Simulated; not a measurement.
# The cost of calculations on Si2H2

Si2H2 (SMILES [H][H].[Si][Si]) has 4 atoms, and is taken here as neutral and with spin multiplicity 1. A run at the r²SCAN-D4/def2-SVP level (46 basis functions) took 2.8 s, on 1 thread of an AMD EPYC (Zen 3). Every run below took under ten seconds.

Neighbour distances: Si–Si 2.17 Å, H–H 0.77 Å. No bond of normal length joins Si2 and H2, which come within 3.09 Å. Single points, computed with an electronic-structure code. Hardware for each run: 1 thread of an AMD EPYC (Zen 3).

| Method | Basis | Energy (hartree) | Wall time | Notes |
| --- | --- | --- | --- | --- |
| r²SCAN-D4 | def2-SVP (46 functions) | −579.74034 | 2.8 s | no search from other starts |
| HF | STO-3G (20 functions) | −572.07962 | 0.70 s |  |

No ratio is drawn from the two times, since the runs differ in settings.

The r²SCAN-D4/def2-SVP run was launched with `dft run input.yaml --threads 1 --pin off --max-ram 2610MiB --events-out events.jsonl --progress --plain --runs-dir runs`.

Each time is the wall time of a single run on a host shared with other jobs, which makes it rough. The times of the program are those of a development build of December 2026. Unless noted, its times include a search for a lower state from other starts. The results hold for the settings shown, and need not be converged.
